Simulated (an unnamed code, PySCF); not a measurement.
# CBr4: results and run times by method

CBr4 (SMILES BrC(Br)(Br)Br) has 5 atoms, and is taken here as neutral and with spin multiplicity 1. A run at the CCSD(T)/def2-SVP level (142 basis functions) finished in 15 s in the unnamed code, on 2 threads of an Arm Neoverse V2.

Neighbour distances: C–Br 1.94 Å. Single points, run with the unnamed code. Each run used 2 threads of an Arm Neoverse V2.

| Method | Basis | Energy (hartree) | Correlation energy (hartree) | HOMO–LUMO gap (eV) | Wall time | Notes |
| --- | --- | --- | --- | --- | --- | --- |
| PBE0 | def2-SVPD (184 functions) | −10332.20011 | – | 5.61 | 10 s | also forces |
| MP2 | def2-TZVPP (223 functions) | −10328.77614 | −1.28316 | – | 11 s | 37 frozen orbitals |
| CCSD(T) | def2-SVP (142 functions) | −10327.28147 | −1.10147 | – | 15 s | 37 frozen orbitals |

No ratio to PBE0/def2-SVPD is drawn for MP2/def2-TZVPP or CCSD(T)/def2-SVP, since the runs differ in settings.

Another geometry was used too. Neighbour distances: C–Br 1.91 to 1.92 Å. Single points, computed with PySCF 2.14.0 (with in-house routines). Settings: density fitting. Hardware for each run: 1 thread of an Arm Neoverse V1.

| Method | Basis | Energy (hartree) | HOMO–LUMO gap (eV) | Dipole (D) |
| --- | --- | --- | --- | --- |
| r²SCAN-D3(BJ) | def2-TZVPD (265 functions) | −10334.63495 | 3.88 | 0.06 |
| M06 | aug-cc-pVTZ (282 functions) | −10334.49667 | 5.89 | 0.05 |

The CCSD(T)/def2-SVP run was launched with `dft run input.yaml --threads 2 --pin off --max-ram 4350MiB --events-out events.jsonl --progress --plain --runs-dir runs`.

Each time is the wall time of a single run on a shared host, where other jobs can slow it. The unnamed code was a development build of December 2026, and later builds may differ in speed. Unless noted, its times include a search for a lower state from other starts. The results hold for the settings shown, and need not be converged.
